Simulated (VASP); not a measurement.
# The cost of calculations on Hf6C6

The system is a slab of composition Hf6C6. A run at the r²SCAN level (12 atoms, 10×10×1 k mesh) needed 30 min in VASP, with 1 MPI rank on an Intel Xeon.

Cell: 12 atoms, edges of 3.258, 3.258 and 27.542 Å, angles of 90°. Single points with forces and stress, computed with VASP 6.6.1. Settings: plane waves to 520 eV with PAW (C, Hf_pv); no spin polarisation.
- PBEsol (4×4×1 mesh; also fields on a grid): 5.6 min with 1 MPI rank on an Intel Xeon Platinum 8259CL (Cascade Lake); gap 0.02 eV, largest force 0.119 eV/Å
- r²SCAN (10×10×1 mesh): 30 min with 1 MPI rank on an Intel Xeon; no gap, largest force 0.259 eV/Å

No cost ratio is given, since the runs differ in hardware and settings. The time of r²SCAN includes a first step with PBE, which took 4.7 min.

Each step of the r²SCAN run was launched with `mpirun -np 1 vasp_std > vasp.out`.

Times are wall-clock times, each measured once on a host shared with other jobs, which makes it rough. Gaps lie between the cell's highest filled and lowest empty level on the k mesh. The results hold for the settings shown, and need not be converged.
